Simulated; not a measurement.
# CH3LiOS: results and run times by method

CH3LiOS has 7 atoms, and is taken here as neutral and with spin multiplicity 1. A run at the r²SCAN-D4/def2-SVP level (70 basis functions) finished in 1.2 s, on 2 threads of an Arm Neoverse V1. Every run below took under ten seconds.

Neighbour distances include: C–S 1.61 Å, C–O 1.33 Å, Li–O 1.88 Å, Li–C 2.33 Å. Single points, computed with an electronic-structure code. Each one ran with 2 threads of an Arm Neoverse V1.
- r²SCAN-D4 (def2-SVP, 70 functions; no search from other starts): 1.2 s; energy −520.47197 hartree
- HF (STO-3G, 27 functions): 0.10 s; energy −513.44315 hartree

No ratio is drawn from the two times, since the runs differ in settings.

The r²SCAN-D4/def2-SVP run was launched with `dft run input.yaml --threads 2 --pin off --max-ram 4350MiB --events-out events.jsonl --progress --plain --runs-dir runs`.

Each time is the wall time of a single run on a host shared with other jobs, which makes it rough. The times of the program are those of a development build of December 2026. Unless noted, its times include a search for a lower state from other starts. Results belong to these settings; their convergence is not shown here.
